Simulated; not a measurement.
# What LDA and CCSD(T) cost for CH8AlFSi2

CH8AlFSi2 (SMILES [CH3][AlH][SiH](F)[SiH3]) has 13 atoms, and is taken here as neutral and with spin multiplicity 1. A run at the CCSD(T)/def2-TZVPP level (300 basis functions) finished in 4.1 min, on 4 threads of an Arm Neoverse V2.

Neighbour distances include: Si–Si 2.35 Å, Al–Si 2.47 Å, Si–F 1.62 Å, Al–C 1.95 Å. Single points, computed with an electronic-structure code. Each run used 4 threads of an Arm Neoverse V2.

| Method | Basis | Energy (hartree) | Correlation energy (hartree) | HOMO–LUMO gap (eV) | Dipole (D) | Wall time | Notes |
| --- | --- | --- | --- | --- | --- | --- | --- |
| LDA | def2-TZVPP (300 functions) | −959.86976 | – | 3.27 | – | 1.6 s |  |
| BLYP-D4 | def2-TZVPP (300 functions) | −964.28632 | – | 3.40 | – | 2.5 s |  |
| B97M-V | def2-TZVPP (300 functions) | −964.07388 | – | 3.73 | – | 12 s |  |
| r²SCAN-D4 | def2-TZVPP (300 functions) | −964.16303 | – | 3.85 | 1.37 | 6.0 s | also forces |
| HF | cc-pVTZ-DK (274 functions) | −963.62694 | – | – | 1.46 | 1.9 s | density fitting; also forces |
| HSE06-D4 | def2-TZVPP (300 functions) | −963.78324 | – | 4.44 | – | 4.3 s |  |
| LC-ωPBE | def2-TZVPP (300 functions) | −963.96793 | – | 9.70 | – | 3.2 s |  |
| PBE0-D4 | def2-TZVPP (300 functions) | −963.81027 | – | 5.20 | – | 4.1 s |  |
| B2PLYP | def2-TZVPP (300 functions) | −963.85343 | – | – | – | 7.0 s | 17 frozen orbitals |
| MP2 | def2-QZVPP (564 functions) | −962.73450 | −0.81362 | – | – | 28 s | 17 frozen orbitals |
| RPA@PBE | def2-TZVPP (300 functions) | −963.15387 | −1.33655 | – | – | 6.5 s | 17 frozen orbitals |
| CCSD(T) | def2-TZVPP (300 functions) | −962.73587 | −0.84691 | – | – | 4.1 min | 17 frozen orbitals |

On like hardware and at like settings, B2PLYP/def2-TZVPP took about 4.5 times as long as LDA/def2-TZVPP, RPA@PBE/def2-TZVPP about 4.2 times and CCSD(T)/def2-TZVPP about 160 times. No ratio to LDA/def2-TZVPP is drawn for r²SCAN-D4/def2-TZVPP or MP2/def2-QZVPP, since the runs differ in settings.

The CCSD(T)/def2-TZVPP run was launched with `dft run in.yaml --threads 4 --pin off --events-out ev --progress --plain --max-ram 10444MiB`.

Each time is the wall time of a single run on a shared host, where other jobs can slow it. The program was a development build of December 2026, and later builds may differ in speed. Unless noted, its times include a search for a lower state from other starts. The results hold for the settings shown, and need not be converged.
